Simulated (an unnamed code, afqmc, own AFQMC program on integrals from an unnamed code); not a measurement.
# The cost of calculations on SnO2

SnO2 has 3 atoms, and is taken here as neutral and with spin multiplicity 1. A run at the CCSDT(Q)/def2-TZVP level (112 basis functions) needed 3.4 min in the unnamed code, on one NVIDIA H100 GPU and 1 thread of an AMD EPYC 7R13 (Zen 3).

Neighbour distances: Sn–O 1.80 Å. Single points, computed with the unnamed code. Settings: core potential.

| Method | Basis | Energy (hartree) | Correlation energy (hartree) | Wall time | Hardware | Notes |
| --- | --- | --- | --- | --- | --- | --- |
| PBE | def2-SVP (54 functions) | −364.38855 | – | 1.3 s | 1 thread, Arm Neoverse V2 | unrestricted |
| r²SCAN | def2-SVP (54 functions) | −364.53422 | – | 2.8 s | 1 thread, Arm Neoverse V2 | unrestricted |
| HF | def2-SVP (54 functions) | −362.79611 | – | 2.0 s | 1 thread, Arm Neoverse V2 | unrestricted |
| B3LYP | def2-SVP (54 functions) | −364.58993 | – | 2.0 s | 1 thread, Arm Neoverse V2 | unrestricted |
| PBE0 | def2-SVP (54 functions) | −364.36198 | – | 2.0 s | 1 thread, Arm Neoverse V2 | unrestricted |
| ωB97M-V | def2-SVP (54 functions) | −364.42399 | – | 8.0 s | 1 thread, Arm Neoverse V2 | unrestricted |
| B2PLYP | def2-SVP (54 functions) | −364.12758 | – | 4.6 s | 1 thread, Arm Neoverse V2 | 11 frozen orbitals; unrestricted |
| RPA@PBE | def2-SVP (54 functions) | −363.44957 | −0.71582 | 2.0 s | 1 thread, Arm Neoverse V2 | 11 frozen orbitals; unrestricted |
| CCSD(T) | def2-SVP (54 functions) | −363.29226 | −0.49713 | 1.1 s | 1 thread, Arm Neoverse V2 | 11 frozen orbitals |
| CCSD(T) | def2-QZVPP (196 functions) | −363.68793 | −0.65487 | 20 s | 1 thread, Arm Neoverse V2 | 11 frozen orbitals |
| CCSDT(Q) | def2-TZVP (112 functions) | −363.64050 | −0.61713 | 3.4 min | 1 × NVIDIA H100 + 1 thread, AMD EPYC 7R13 (Zen 3) | 11 frozen orbitals; unrestricted |

No ratio to PBE/def2-SVP is drawn for the higher levels, because of different hardware or settings or searches for a lower state. ⟨S²⟩ of the unrestricted determinant reaches 0.24, against 0.00 for a pure spin state. The T1 diagnostic reaches 0.060, so coupled cluster is less dependable here than usual.

The geometry is the same as above. Single point, run with afqmc (an in-house AFQMC program). Settings: def2-TZVP (112 functions); unrestricted; 16 correlated electrons; integrals made beforehand; AFQMC/CISD (phaseless, with the CISD trial state; statistical error 0.64 millihartree). Result: energy −363.63833 hartree.

The CCSDT(Q)/def2-TZVP run was launched with `dft run in.yaml --threads 1 --pin off --events-out ev --progress --plain --max-ram 24576MiB --backend cuda --devices 0, --max-vram 18GiB`.

Each time is the wall time of a single run on a host shared with other jobs, which makes it rough. Other jobs may have used the GPU too. The unnamed code was a development build of December 2026, and later builds may differ in speed. Unless noted, its times include a search for a lower state from other starts. Results belong to these settings; their convergence is not shown here.
